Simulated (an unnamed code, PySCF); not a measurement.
# C2H12N2Si2 at 3 levels of theory: results, times and hardware

C2H12N2Si2 (SMILES NCCN([SiH3])[SiH3]) has 18 atoms, and is taken here as neutral and with spin multiplicity 1.

Neighbour distances include: Si–N 1.74 Å, C–N 1.45 Å, C–C 1.54 Å, Si–H 1.46 to 1.47 Å. Single points, run with the unnamed code. Each run used 4 threads of an Arm Neoverse V2.
- r²SCAN-D4 (def2-SVP, 152 functions; no search from other starts): 2.0 s; energy −771.44125 hartree
- HF (STO-3G, 50 functions): 0.20 s; energy −760.50854 hartree

No cost ratio is given, since the runs differ in settings.

Another geometry was used too. Neighbour distances include: Si–N 1.74 Å, C–N 1.45 Å, C–C 1.53 Å, Si–H 1.46 to 1.47 Å. NMR calculation with field gradients, computed with PySCF 2.14.0 (with in-house routines). Settings: pcSseg-1 (176 functions); density fitting; PBE0. Result: mean C shielding 133.0 ppm, mean H shielding 28.23 ppm, HOMO–LUMO gap 7.08 eV.

The r²SCAN-D4/def2-SVP run was launched with `dft run input.yaml --threads 4 --pin off --max-ram 7830MiB --events-out events.jsonl --progress --plain --runs-dir runs`.

Each time is the wall time of a single run on a shared host, where other jobs can slow it. The times of the unnamed code are those of a development build of December 2026. Unless noted, its times include a search for a lower state from other starts. The results hold for the settings shown, and need not be converged.
